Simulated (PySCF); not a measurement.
How long does B3LYP take for C4H7O?

C4H7O (SMILES CCC=C=[OH+]) has 12 atoms, and is taken here with a charge of +1 and with spin multiplicity 1. A TDDFT calculation at the B3LYP/def2-SVPD level (159 basis functions) took 30 s in PySCF, on 1 thread of an AMD EPYC. Every run below took under a minute.

Neighbour distances: C–O 1.23 Å, C–C 1.28 to 1.52 Å, O–H 0.99 Å, C–H 1.10 Å. TDDFT calculation with polarisability, run with PySCF 2.14.0 (with in-house routines). Settings: def2-SVPD (159 functions); density fitting. B3LYP (6 singlets) took 30 s on 1 thread of an AMD EPYC. Result: lowest singlet excitation 3.69 eV, HOMO–LUMO gap 5.38 eV.

The geometry is the same as above. Single point, run with PySCF 2.14.0 (with in-house routines). Settings: def2-TZVP (197 functions); density fitting; continuum solvent, N,N-dimethylformamide. M06-2X took 40 s on 1 thread of an AMD EPYC. Result: energy −231.58439 hartree, HOMO–LUMO gap 8.42 eV.

Each time is the wall time of a single run on a shared host, where other jobs can slow it. The results hold for the settings shown, and need not be converged.
